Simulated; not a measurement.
# What r²SCAN and CCSD(T) cost for C4H2ClN3

C4H2ClN3 (SMILES N#Cc1cn[nH]c1Cl) has 10 atoms, and is taken here as neutral and with spin multiplicity 1. A run at the CCSD(T)/def2-SVP level (126 basis functions) needed 39 s, on 2 threads of an Arm Neoverse V1.

Neighbour distances include: C–Cl 1.71 Å, N–N 1.34 Å, C–N 1.16 to 1.35 Å, C–C 1.40 to 1.43 Å. Single points, computed with an electronic-structure code. Each run used 2 threads of an Arm Neoverse V1.
- MP2 (def2-TZVPP, 287 functions; 12 frozen orbitals): 17 s; energy −776.95559 hartree, correlation energy −1.39021 hartree
- CCSD(T) (def2-SVP, 126 functions; 12 frozen orbitals): 39 s; energy −776.24286 hartree, correlation energy −1.19765 hartree

No cost ratio is given, since the runs differ in settings.

Another geometry was used too. Neighbour distances include: C–Cl 1.70 Å, N–N 1.33 Å, C–N 1.15 to 1.35 Å, C–C 1.39 to 1.42 Å. Single point, computed with an electronic-structure code. Settings: def2-SVP (126 functions); no search from other starts. r²SCAN-D4 took 3.9 s on 2 threads of an Arm Neoverse V1. Result: energy −777.45834 hartree, HOMO–LUMO gap 5.15 eV.

The CCSD(T)/def2-SVP run was launched with `dft run input.yaml --threads 2 --pin off --max-ram 5220MiB --events-out events.jsonl --progress --plain --runs-dir runs`.

Times are wall-clock times, each measured once on a shared host, where other jobs can slow it. The times of the program are those of a development build of December 2026. Unless noted, its times include a search for a lower state from other starts. Results belong to these settings; their convergence is not shown here.
